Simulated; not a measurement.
How long does PBE0 take for B6H4Cl2?

B6H4Cl2 has 12 atoms, and is taken here with a charge of −2 and with spin multiplicity 3, which need not be its ground state. A run at the PBE0-D4/def2-TZVPD level (350 basis functions) took 3.2 min, on 4 threads of an Intel Xeon at 2.7 GHz. Every run below took under five minutes.

Neighbour distances: B–Cl 1.89 Å, B–B 1.71 to 1.75 Å, B–H 1.22 Å. Single points, run with an electronic-structure code. Settings: def2-TZVPD (350 functions); unrestricted; no search from other starts. Hardware for each run: 4 threads of an Intel Xeon at 2.7 GHz.

Method     Energy (hartree)  Wall time  Notes
PBE-D4     −1071.41080       88 s       started from an earlier run
r²SCAN-D4  −1071.85534       90 s       started from an earlier run
PBE0-D4    −1071.51183       3.2 min

No ratio to PBE-D4 is drawn for r²SCAN-D4 or PBE0-D4, because of different settings or a start from an earlier run. The highest filled level lies above zero in at least one run, where the extra charge is then held only by the finite basis.

The PBE0-D4 run was launched with:
    dft run in.yaml --threads 4 --pin off --events-out ev --progress --plain --max-ram 4787MiB

Each time is the wall time of a single run on a host shared with other jobs, which makes it rough. The program was a development build of December 2026, and later builds may differ in speed. Results belong to these settings; their convergence is not shown here.
